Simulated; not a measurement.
# The cost of calculations on InBHOF

InBHOF has 5 atoms, and is taken here as neutral and with spin multiplicity 1. A run at the r²SCAN-D4/def2-SVP level (73 basis functions) needed 2.7 s, on 1 thread of an Intel Xeon at 2.5 GHz (Skylake/Cascade Lake). Every run below took under ten seconds.

Neighbour distances: In–F 2.08 Å, B–O 1.19 Å, B–H 1.14 Å. No bond of normal length joins BHO and InF, which come within 2.64 Å. Single points, run with an electronic-structure code. Hardware for each run: 1 thread of an Intel Xeon at 2.5 GHz (Skylake/Cascade Lake).
- r²SCAN-D4 (def2-SVP, 73 functions; no search from other starts; core potential): 2.7 s; energy −390.56114 hartree, HOMO–LUMO gap 4.38 eV
- HF (STO-3G, 43 functions): 1.4 s; energy −5879.70551 hartree

No ratio is drawn from the two times, since the runs differ in settings.

The r²SCAN-D4/def2-SVP run was launched with `dft run input.yaml --threads 1 --pin off --max-ram 2610MiB --events-out events.jsonl --progress --plain --runs-dir runs`.

Times are wall-clock times, each measured once on a host shared with other jobs, which makes it rough. The times of the program are those of a development build of December 2026. Unless noted, its times include a search for a lower state from other starts. Results belong to these settings; their convergence is not shown here.
